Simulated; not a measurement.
# What r²SCAN and CCSD(T) cost for C4H9FO3

C4H9FO3 (SMILES COC(F)(OC)OC) has 17 atoms, and is taken here as neutral and with spin multiplicity 1. A run at the CCSD(T)/def2-SVP level (157 basis functions) finished in 68 s, on 4 threads of an Arm Neoverse V1. Every run below took under five minutes.

Neighbour distances: C–F 1.41 Å, C–O 1.36 to 1.42 Å, C–H 1.10 Å. Single points, computed with an electronic-structure code. Hardware for each run: 4 threads of an Arm Neoverse V1.

| Method | Basis | Energy (hartree) | Correlation energy (hartree) | Wall time | Notes |
| --- | --- | --- | --- | --- | --- |
| MP2 | def2-TZVPP (374 functions) | −482.56584 | −1.63626 | 11 s | 8 frozen orbitals |
| CCSD(T) | def2-SVP (157 functions) | −481.74857 | −1.38729 | 68 s | 8 frozen orbitals |

No cost ratio is given, since the runs differ in settings.

Another geometry was used too. Neighbour distances: C–F 1.43 Å, C–O 1.35 to 1.43 Å, C–H 1.09 Å. Single point, computed with an electronic-structure code. Settings: def2-SVP (157 functions); no search from other starts. r²SCAN-D4 took 2.1 s on 4 threads of an Arm Neoverse V1. Result: energy −482.73252 hartree.

The CCSD(T)/def2-SVP run was launched with `dft run input.yaml --threads 4 --pin off --max-ram 7830MiB --events-out events.jsonl --progress --plain --runs-dir runs`.

Each time is the wall time of a single run on a host shared with other jobs, which makes it rough. The times of the program are those of a development build of December 2026. Unless noted, its times include a search for a lower state from other starts. Results belong to these settings; their convergence is not shown here.
